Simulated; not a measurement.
# What HF and r²SCAN cost for C6H9FS

C6H9FS (SMILES FC1C=CCCSC1) has 17 atoms, and is taken here as neutral and with spin multiplicity 1. A run at the r²SCAN-D4/def2-SVP level (161 basis functions) finished in 2.8 s, on 4 threads of an Arm Neoverse V1. Every run below took under ten seconds.

Neighbour distances: C–S 1.82 Å, C–F 1.39 Å, C–C 1.33 to 1.53 Å, C–H 1.08 to 1.10 Å. Single points, run with an electronic-structure code. Hardware for each run: 4 threads of an Arm Neoverse V1.
- r²SCAN-D4 (def2-SVP, 161 functions; no search from other starts): 2.8 s; energy −731.47643 hartree
- HF (STO-3G, 53 functions): 0.28 s; energy −720.86976 hartree

No ratio is drawn from the two times, since the runs differ in settings.

The r²SCAN-D4/def2-SVP run was launched with `dft run input.yaml --threads 4 --pin off --max-ram 7830MiB --events-out events.jsonl --progress --plain --runs-dir runs`.

Each time is the wall time of a single run on a host shared with other jobs, which makes it rough. The times of the program are those of a development build of December 2026. Unless noted, its times include a search for a lower state from other starts. Results belong to these settings; their convergence is not shown here.
